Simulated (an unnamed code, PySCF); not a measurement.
How long does CCSD(T) take for CH3O2?

CH3O2 (SMILES OC=[OH+]) has 6 atoms, and is taken here with a charge of +1 and with spin multiplicity 1. A run at the CCSD(T)/def2-QZVPP level (258 basis functions) finished in 1.7 min in the unnamed code, on 4 threads of an Arm Neoverse N1.

Neighbour distances: C–O 1.26 to 1.27 Å, O–H 0.97 to 0.98 Å, C–H 1.09 Å. Single points, run with the unnamed code. Hardware for each run: 4 threads of an Arm Neoverse N1.

Method     Basis                       Energy (hartree)  Correlation energy (hartree)  Wall time  Notes
LDA        def2-TZVPP                  −188.70760        –                             0.57 s
PBE-D4     def2-TZVPP                  −189.94253        –                             0.90 s
r²SCAN-D4  def2-TZVPP                  −190.04953        –                             2.0 s
B3LYP-D4   def2-TZVPP                  −190.14865        –                             1.0 s
PBE0-D4    def2-SVP (57 functions)     −189.71673        –                             0.48 s
ωB97M-V    def2-TZVPP                  −190.08405        –                             3.2 s
B2PLYP     def2-TZVPP                  −190.01468        –                             1.7 s      3 frozen orbitals
CCSD(T)    def2-TZVPP                  −189.80527        −0.64815                      8.3 s      3 frozen orbitals
CCSD(T)    def2-QZVPP (258 functions)  −189.85793        −0.69224                      1.7 min    3 frozen orbitals

At the same numerical settings on the same kind of machine, ωB97M-V/def2-TZVPP took about 1.6 times as long as r²SCAN-D4/def2-TZVPP, B2PLYP/def2-TZVPP about 0.84 times and CCSD(T)/def2-TZVPP about 4.2 times. A ratio under one can come from fewer iterations or a quieter host. No ratio to r²SCAN-D4/def2-TZVPP is drawn for PBE0-D4/def2-SVP or CCSD(T)/def2-QZVPP, since the runs differ in settings.

Another geometry was used too. Neighbour distances: C–O 1.26 Å, O–H 0.98 Å, C–H 1.10 Å. Single points, computed with PySCF 2.14.0 (with in-house routines). Settings: def2-TZVP (111 functions); density fitting. Hardware for each run: 1 thread of an Arm Neoverse V2.

Method       Energy (hartree)  HOMO–LUMO gap (eV)
BLYP-D3(BJ)  −190.11221        6.91
HF           −189.15315        18.54
HSE06        −189.95379        8.95

No ratio to BLYP-D3(BJ) is drawn for HSE06, because of a very short run.

The CCSD(T)/def2-QZVPP run was launched with:
    dft run input.yaml --threads 4 --pin off --max-ram 10240MiB --backend cpu --events-out ev --progress --plain --runs-dir out

Times are wall-clock times, each measured once on a shared host, where other jobs can slow it. The unnamed code was a development build of December 2026, and later builds may differ in speed. Unless noted, its times include a search for a lower state from other starts. The results hold for the settings shown, and need not be converged.
